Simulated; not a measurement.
# What HF and r²SCAN cost for ZnInSi2H5

ZnInSi2H5 has 9 atoms, and is taken here as neutral and with spin multiplicity 1. A run at the r²SCAN-D4/def2-SVP level (118 basis functions) needed 1.9 s, on 2 threads of an Intel Xeon 6975P-C (Granite Rapids).

Neighbour distances include: In–Si 2.81 Å, Zn–Si 2.36 Å, Si–Si 2.35 Å, Zn–H 1.53 Å. No bond of normal length joins ZnInSi2H4 and H, which come within 2.26 Å. Single points, computed with an electronic-structure code. Each one ran with 2 threads of an Intel Xeon 6975P-C (Granite Rapids).
- r²SCAN-D4 (def2-SVP, 118 functions; no search from other starts; core potential): 1.9 s; energy −2551.00567 hartree, HOMO–LUMO gap 1.80 eV
- HF (STO-3G, 68 functions): 7.2 s; energy −8014.02165 hartree

No cost ratio is given, since the runs differ in settings.

The r²SCAN-D4/def2-SVP run was launched with `dft run input.yaml --threads 2 --pin off --max-ram 4350MiB --events-out events.jsonl --progress --plain --runs-dir runs`.

Each time is the wall time of a single run on a host shared with other jobs, which makes it rough. The program was a development build of December 2026, and later builds may differ in speed. Unless noted, its times include a search for a lower state from other starts. The results hold for the settings shown, and need not be converged.
